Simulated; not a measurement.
# What PBE and PBE0 cost for Al4Sb4

Al4Sb4 has 8 atoms, and is taken here as neutral and with spin multiplicity 3, which need not be its ground state. A run at the PBE0-D4/def2-SVP level (176 basis functions) finished in 28 s, on 4 threads of an Arm Neoverse V1. Every run below took under a minute.

Neighbour distances: Sb–Sb 2.93 to 2.96 Å, Al–Sb 2.57 to 2.94 Å, Al–Al 2.59 to 2.97 Å. Single points, computed with an electronic-structure code. Settings: def2-SVP (176 functions); unrestricted; no search from other starts; core potential. Each one ran with 4 threads of an Arm Neoverse V1.
- PBE-D4 (started from an earlier run): 13 s; energy −1930.08854 hartree
- r²SCAN-D4 (started from an earlier run): 39 s; energy −1930.88071 hartree
- PBE0-D4: 28 s; energy −1930.20585 hartree

No ratio to PBE-D4 is drawn for r²SCAN-D4 or PBE0-D4, because of different settings or a start from an earlier run.

The PBE0-D4 run was launched with `dft run in.yaml --threads 4 --pin off --events-out ev --progress --plain --max-ram 4787MiB`.

Each time is the wall time of a single run on a shared host, where other jobs can slow it. The times of the program are those of a development build of December 2026. The results hold for the settings shown, and need not be converged.
